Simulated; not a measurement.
# The cost of calculations on Ca4O3

Ca4O3 has 7 atoms, and is taken here with a charge of +1 and with spin multiplicity 2. A run at the CCSD(T)/def2-SVP level (138 basis functions) needed 2.7 min, on 4 threads of an Arm Neoverse V1, building on an earlier run. Every run below took under five minutes.

Neighbour distances: Ca–Ca 3.12 to 3.50 Å, Ca–O 2.11 to 2.18 Å. Single points, run with an electronic-structure code. Settings: unrestricted; no search from other starts. Each run used 4 threads of an Arm Neoverse V1.

| Method | Basis | Energy (hartree) | Correlation energy (hartree) | Wall time | Notes |
| --- | --- | --- | --- | --- | --- |
| PBE-D4 | def2-TZVP (237 functions) | −2935.21768 | – | 9.0 s | started from an earlier run |
| r²SCAN-D4 | def2-TZVP (237 functions) | −2936.08179 | – | 27 s | started from an earlier run; also forces |
| HF | 6-31G (135 functions) | −2931.61208 | – | 3.1 s |  |
| B3LYP-D4 | 6-31G (135 functions) | −2936.13347 | – | 9.0 s |  |
| PBE0-D4 | def2-TZVP (237 functions) | −2935.36488 | – | 26 s | started from an earlier run |
| r²SCAN0-D4 | def2-TZVP (237 functions) | −2936.01714 | – | 41 s | started from an earlier run |
| B2PLYP | def2-TZVP (237 functions) | −2935.56784 | – | 23 s | 23 frozen orbitals; started from an earlier run |
| MP2 | def2-TZVP (237 functions) | −2933.44044 | −1.56840 | 15 s | 23 frozen orbitals; started from an earlier run |
| RPA@PBE | def2-TZVP (237 functions) | −2934.10498 | −2.37061 | 21 s | 23 frozen orbitals; started from an earlier run |
| CCSD(T) | def2-SVP (138 functions) | −2932.41140 | −1.13684 | 2.7 min | 23 frozen orbitals; started from an earlier run |

On like hardware and at like settings, B3LYP-D4/6-31G took about 2.9 times as long as HF/6-31G. No ratio to HF/6-31G is drawn for the other higher levels, since the runs differ in settings.

The CCSD(T)/def2-SVP run was launched with `dft run in.yaml --threads 4 --pin off --events-out ev --progress --plain --max-ram 4787MiB`.

Each time is the wall time of a single run on a shared host, where other jobs can slow it. The times of the program are those of a development build of December 2026. Results belong to these settings; their convergence is not shown here.
